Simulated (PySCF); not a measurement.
# The cost of calculations on C7H7N

C7H7N (SMILES C=C=CCC=CC#N) has 15 atoms, and is taken here as neutral and with spin multiplicity 1. An NMR calculation at the PBE0/pcSseg-1 level (171 basis functions) finished in 20 s in PySCF, on 1 thread of an Arm Neoverse V1. Every run below took under a minute.

Neighbour distances: C–N 1.15 Å, C–C 1.29 to 1.51 Å, C–H 1.08 to 1.09 Å. NMR calculations with field gradients, computed with PySCF 2.14.0 (with in-house routines). Settings: density fitting. Each one ran with 1 thread of an Arm Neoverse V1.

| Method | Basis | Mean C shielding (ppm) | Mean H shielding (ppm) | HOMO–LUMO gap (eV) | Wall time |
| --- | --- | --- | --- | --- | --- |
| PBE0 | pcSseg-1 (171 functions) | 68.7 | 26.95 | 6.23 | 20 s |
| ωB97X | pcSseg-0 (86 functions) | 74.9 | 28.62 | 10.82 | 9.2 s |

No ratio is drawn from the two times, since the runs differ in settings.

Each time is the wall time of a single run on a shared host, where other jobs can slow it. Results belong to these settings; their convergence is not shown here.
